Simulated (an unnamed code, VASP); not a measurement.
# What PBE cost for Cd16Te15

The system is a supercell of composition Cd16Te15 with a charge of +2 per cell.

Cell: 31 atoms, edges of 11.356 Å, angles of 109.5°, 36.36 Å³ per atom. Single points with forces, computed with the unnamed code. Settings: no spin polarisation. Each one ran with one NVIDIA H100 GPU and 2 threads of an AMD EPYC 7R13 (Zen 3).
- LDA (plane waves to 420 eV with PAW (an earlier set); 1×1×1 shifted mesh): 2.3 s; gap 2.01 eV, largest force 0.178 eV/Å
- PBE (plane waves to 420 eV with PAW (an earlier set); 2×2×2 shifted mesh): 3.1 s; gap 2.14 eV, largest force 0.017 eV/Å
- r²SCAN (plane waves to 500 eV with PAW (an earlier set); 1×1×1 shifted mesh): 3.5 s; gap 2.51 eV, largest force 0.072 eV/Å

No ratio to PBE is drawn for r²SCAN, since the runs differ in settings.

Cell: 31 atoms, edges of 11.356 Å, angles of 109.5°, 36.36 Å³ per atom. Its atoms' positions may differ from those above. Single point with forces and stress, run with VASP 6.6.1. Settings: plane waves to 400 eV with PAW (Cd, Te); a 1×1×1 k mesh; no spin polarisation; PBE0 (PRECFOCK = Fast). Result: largest force 0.059 eV/Å.

Each step of the PBE0 run was launched with `mpirun -np 1 vasp_gam > vasp.out`.

Each time is the wall time of a single run on a host shared with other jobs, which makes it rough. Other jobs may have used the GPU too. The times of the unnamed code are those of a development build of December 2026. Gaps lie between the cell's highest filled and lowest empty level on the k mesh. Results belong to these settings; their convergence is not shown here.
